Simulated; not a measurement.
What PBE and B3LYP cost for CH8BNSi2

CH8BNSi2 (SMILES BC1(N)[SiH2][SiH2]1) has 13 atoms, and is taken here as neutral and with spin multiplicity 1. A geometry optimisation at the B3LYP-D4/6-31G* level (99 basis functions) took 49 s, on 2 threads of an Intel Xeon Platinum 8581C (Emerald Rapids).

Neighbour distances at the start include: Si–Si 2.25 Å, Si–C 1.85 to 1.89 Å, C–N 1.47 Å, B–C 1.53 Å. Geometry optimisations, computed with an electronic-structure code.

Method    Basis                     Energy (hartree)  Dipole (D)  Wall time  Hardware
PBE-D4    def2-SVP (118 functions)  −700.73777        4.04        33 s       4 threads, Arm Neoverse V1
B3LYP-D4  6-31G* (99 functions)     −701.48707        4.18        49 s       2 threads, Intel Xeon Platinum 8581C (Emerald Rapids)

No ratio is drawn from the two times, since the runs differ in hardware and settings.

The B3LYP-D4/6-31G* run was launched with:
    dft run input.yaml --threads 2 --pin off --max-ram 3072MiB --backend cpu --events-out ev --progress --plain --runs-dir out

Times are wall-clock times, each measured once on a host shared with other jobs, which makes it rough. The times of the program are those of a development build of December 2026. Unless noted, its times include a search for a lower state from other starts. Results belong to these settings; their convergence is not shown here.
